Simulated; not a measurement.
The cost of calculations on CH3BClLiSi

CH3BClLiSi has 8 atoms, and is taken here as neutral and with spin multiplicity 1. A run at the CCSD(T)/def2-SVP level (88 basis functions) needed 15 s, on 1 thread of an AMD EPYC (Zen 3).

Neighbour distances include: Si–Cl 2.23 Å, Si–C 1.76 Å, Li–Cl 2.34 Å, Li–Si 2.72 Å. Single points, computed with an electronic-structure code. Each run used 1 thread of an AMD EPYC (Zen 3).

Method   Basis                       Energy (hartree)  Correlation energy (hartree)  HOMO–LUMO gap (eV)  Dipole (D)  Wall time  Notes
PBE0     def2-TZVPD (207 functions)  −821.67967        –                             5.28                3.45        24 s       also forces
MP2      def2-TZVPP (207 functions)  −820.87802        −0.61006                      –                   –           16 s       12 frozen orbitals
CCSD(T)  def2-SVP (88 functions)     −820.43757        −0.50699                      –                   –           15 s       12 frozen orbitals

No ratio to PBE0/def2-TZVPD is drawn for MP2/def2-TZVPP or CCSD(T)/def2-SVP, since the runs differ in settings.

The CCSD(T)/def2-SVP run was launched with:
    dft run input.yaml --threads 1 --pin off --max-ram 2610MiB --events-out events.jsonl --progress --plain --runs-dir runs

Times are wall-clock times, each measured once on a host shared with other jobs, which makes it rough. The program was a development build of December 2026, and later builds may differ in speed. Unless noted, its times include a search for a lower state from other starts. Results belong to these settings; their convergence is not shown here.
